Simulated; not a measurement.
# The cost of calculations on CH6FGa

CH6FGa has 9 atoms, and is taken here as neutral and with spin multiplicity 1. A geometry optimisation at the B3LYP-D4/def2-SVP level (90 basis functions) finished in 20 s, on 2 threads of an Arm Neoverse V2. Every run below took under a minute.

Neighbour distances at the start include: Ga–F 1.74 Å, Ga–C 1.97 Å, Ga–H 1.57 Å, C–H 1.10 Å. No bond of normal length joins CH4FGa and H2, which come within 2.13 Å. Geometry optimisation, run with an electronic-structure code. Settings: def2-SVP (90 functions). B3LYP-D4 took 20 s on 2 threads of an Arm Neoverse V2. Result: energy −2066.12702 hartree, dipole 2.44 D.

Neighbour distances at the start include: Ga–F 1.73 Å, Ga–C 1.97 Å, Ga–H 1.56 Å, C–H 1.09 Å. No bond of normal length joins CH4FGa and H2, which come within 2.13 Å. Geometry optimisation, run with an electronic-structure code. Settings: def2-SVP (90 functions). HF took 15 s on 1 thread of an Arm Neoverse V2. Result: energy −2063.69660 hartree, dipole 2.63 D.

The B3LYP-D4 run was launched with `dft run input.yaml --threads 2 --pin off --max-ram 3072MiB --backend cpu --events-out ev --progress --plain --runs-dir out`.

Times are wall-clock times, each measured once on a shared host, where other jobs can slow it. The times of the program are those of a development build of December 2026. Unless noted, its times include a search for a lower state from other starts. Results belong to these settings; their convergence is not shown here.
